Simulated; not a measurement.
# What r²SCAN and CCSD(T) cost for SnSi2H4

SnSi2H4 (SMILES [SiH2]1[SiH2][Sn]1) has 7 atoms, and is taken here as neutral and with spin multiplicity 1. A run at the CCSD(T)/def2-TZVP level (148 basis functions) finished in 88 s, on 1 thread of an Arm Neoverse N1. Every run below took under five minutes.

Neighbour distances: Sn–Si 2.69 Å, Si–Si 2.29 Å, Si–H 1.49 to 1.50 Å. Single points, computed with an electronic-structure code. Settings: core potential. Each one ran with 1 thread of an Arm Neoverse N1.

| Method | Basis | Energy (hartree) | Correlation energy (hartree) | HOMO–LUMO gap (eV) | Dipole (D) | Wall time | Notes |
| --- | --- | --- | --- | --- | --- | --- | --- |
| PBE0 | def2-TZVPD (178 functions) | −795.43308 | – | 2.59 | 1.17 | 19 s | also forces |
| CCSD(T) | def2-TZVP (148 functions) | −794.11072 | −0.59123 | – | – | 88 s | 14 frozen orbitals |

No ratio is drawn from the two times, since the runs differ in settings.

Another geometry was used too. Neighbour distances: Sn–Si 2.62 to 2.63 Å, Si–Si 2.32 Å, Si–H 1.46 Å. Single point, run with an electronic-structure code. Settings: def2-SVP (82 functions); no search from other starts; core potential. r²SCAN-D4 took 4.8 s on 1 thread of an Arm Neoverse N1. Result: energy −795.48756 hartree, HOMO–LUMO gap 1.01 eV.

The CCSD(T)/def2-TZVP run was launched with `dft run input.yaml --threads 1 --pin off --max-ram 2610MiB --events-out events.jsonl --progress --plain --runs-dir runs`.

Each time is the wall time of a single run on a host shared with other jobs, which makes it rough. The times of the program are those of a development build of December 2026. Unless noted, its times include a search for a lower state from other starts. Results belong to these settings; their convergence is not shown here.
